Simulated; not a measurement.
# How long does PBE0 take for B2SiH3F?

B2SiH3F (SMILES F[B+]B[SiH2-]) has 7 atoms, and is taken here as neutral and with spin multiplicity 3, which need not be its ground state. A run at the PBE0/def2-TZVPD level (184 basis functions) finished in 25 s, on 1 thread of an Intel Xeon at 2.5 GHz (Skylake/Cascade Lake). Every run below took under a minute.

Neighbour distances include: B–Si 1.87 Å, B–F 1.28 Å, B–B 1.54 Å, Si–H 1.49 Å. Single point, run with an electronic-structure code. Settings: def2-TZVPD (184 functions); unrestricted. PBE0 took 25 s on 1 thread of an Intel Xeon at 2.5 GHz (Skylake/Cascade Lake). Result: energy −440.51190 hartree.

Another geometry was used too. Neighbour distances include: B–Si 1.87 Å, B–F 1.30 Å, B–B 1.50 Å, Si–H 1.48 Å. Single point, run with an electronic-structure code. Settings: def2-SVP (75 functions); unrestricted; no search from other starts. r²SCAN-D4 took 9.7 s on 1 thread of an Intel Xeon at 2.5 GHz (Skylake/Cascade Lake). Result: energy −440.42658 hartree.

A busy host probably lengthened the run of r²SCAN-D4.

The PBE0/def2-TZVPD run was launched with `dft run input.yaml --threads 1 --pin off --max-ram 2610MiB --events-out events.jsonl --progress --plain --runs-dir runs`.

Times are wall-clock times, each measured once on a shared host, where other jobs can slow it. The program was a development build of December 2026, and later builds may differ in speed. Unless noted, its times include a search for a lower state from other starts. The results hold for the settings shown, and need not be converged.
